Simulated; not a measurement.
# What r²SCAN and PBE0 cost for GeSiNH7S

GeSiNH7S (SMILES N[SiH](S)[GeH3]) has 11 atoms, and is taken here as neutral and with spin multiplicity 3, which need not be its ground state. A run at the PBE0/def2-TZVPD level (243 basis functions) needed 48 s, on 2 threads of an Intel Xeon 6975P-C (Granite Rapids).

Neighbour distances include: Ge–Si 2.38 Å, Si–S 2.16 Å, Si–N 1.72 Å, Ge–H 1.54 Å. Single point, run with an electronic-structure code. Settings: def2-TZVPD (243 functions); unrestricted. PBE0 took 48 s on 2 threads of an Intel Xeon 6975P-C (Granite Rapids). Result: energy −2822.97487 hartree.

Another geometry was used too. Neighbour distances include: Ge–Si 2.32 Å, Si–S 2.15 Å, Si–N 1.72 Å, Ge–H 1.49 to 1.50 Å. Single point, computed with an electronic-structure code. Settings: def2-SVP (117 functions); unrestricted; no search from other starts. r²SCAN-D4 took 3.6 s on 2 threads of an Intel Xeon 6975P-C (Granite Rapids). Result: energy −2822.88016 hartree.

The PBE0/def2-TZVPD run was launched with `dft run input.yaml --threads 2 --pin off --max-ram 5220MiB --events-out events.jsonl --progress --plain --runs-dir runs`.

Each time is the wall time of a single run on a host shared with other jobs, which makes it rough. The program was a development build of December 2026, and later builds may differ in speed. Unless noted, its times include a search for a lower state from other starts. The results hold for the settings shown, and need not be converged.
